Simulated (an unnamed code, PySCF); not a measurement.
# How long does CCSD(T) take for C3H4FNO?

C3H4FNO (SMILES C=C(F)C(N)=O) has 10 atoms, and is taken here as neutral and with spin multiplicity 1. A run at the CCSD(T)/def2-SVP level (104 basis functions) finished in 13 s in the unnamed code, on 2 threads of an Arm Neoverse V1.

Neighbour distances include: C–F 1.36 Å, C–O 1.21 Å, C–N 1.35 Å, C–C 1.32 to 1.50 Å. NMR calculations, run with PySCF 2.14.0 (with in-house routines). Settings: pcSseg-1 (122 functions); density fitting.

| Method | Mean C shielding (ppm) | Mean H shielding (ppm) | HOMO–LUMO gap (eV) | Notes |
| --- | --- | --- | --- | --- |
| HCTH407 | 44.7 | 26.01 | 4.27 | continuum solvent, chloroform; also field gradients and a triplet excitation |
| PBE0 | 41.6 | 26.22 | 6.69 |  |

Another geometry was used too. Neighbour distances include: C–F 1.36 Å, C–O 1.23 Å, C–N 1.37 Å, C–C 1.34 to 1.51 Å. Single points, computed with the unnamed code. Hardware for each run: 2 threads of an Arm Neoverse V1.

| Method | Basis | Energy (hartree) | Correlation energy (hartree) | Wall time | Notes |
| --- | --- | --- | --- | --- | --- |
| MP2 | def2-TZVPP (242 functions) | −345.97312 | −1.15731 | 6.3 s | 6 frozen orbitals |
| CCSD(T) | def2-SVP (104 functions) | −345.38861 | −0.98320 | 13 s | 6 frozen orbitals |

No cost ratio is given, since the runs differ in settings.

Another geometry was used too. Neighbour distances include: C–F 1.36 Å, C–O 1.21 Å, C–N 1.35 Å, C–C 1.32 to 1.49 Å. Single point, computed with the unnamed code. Settings: def2-SVP (104 functions); no search from other starts. r²SCAN-D4 took 1.9 s on 2 threads of an Arm Neoverse V1. Result: energy −346.10092 hartree.

The CCSD(T)/def2-SVP run was launched with `dft run input.yaml --threads 2 --pin off --max-ram 4350MiB --events-out events.jsonl --progress --plain --runs-dir runs`.

Times are wall-clock times, each measured once on a shared host, where other jobs can slow it. The times of the unnamed code are those of a development build of December 2026. Unless noted, its times include a search for a lower state from other starts. The results hold for the settings shown, and need not be converged.
